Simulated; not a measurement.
# C3H4CaF2 at 2 levels of theory: results, times and hardware

C3H4CaF2 has 10 atoms, and is taken here as neutral and with spin multiplicity 1. A run at the r²SCAN-D4/def2-SVP level (114 basis functions) took 3.3 s, on 2 threads of an Arm Neoverse V1.

Neighbour distances include: Ca–F 1.87 to 2.58 Å, Ca–C 2.27 to 3.00 Å, C–F 1.41 Å, C–C 1.32 to 1.50 Å. Single points, run with an electronic-structure code. Each run used 2 threads of an Arm Neoverse V1.

| Method | Basis | Energy (hartree) | Wall time | Notes |
| --- | --- | --- | --- | --- |
| r²SCAN-D4 | def2-SVP (114 functions) | −993.51606 | 3.3 s | no search from other starts |
| HF | STO-3G (42 functions) | −980.40901 | 0.24 s |  |

No ratio is drawn from the two times, since the runs differ in settings.

The r²SCAN-D4/def2-SVP run was launched with `dft run input.yaml --threads 2 --pin off --max-ram 4350MiB --events-out events.jsonl --progress --plain --runs-dir runs`.

Times are wall-clock times, each measured once on a shared host, where other jobs can slow it. The times of the program are those of a development build of December 2026. Unless noted, its times include a search for a lower state from other starts. Results belong to these settings; their convergence is not shown here.
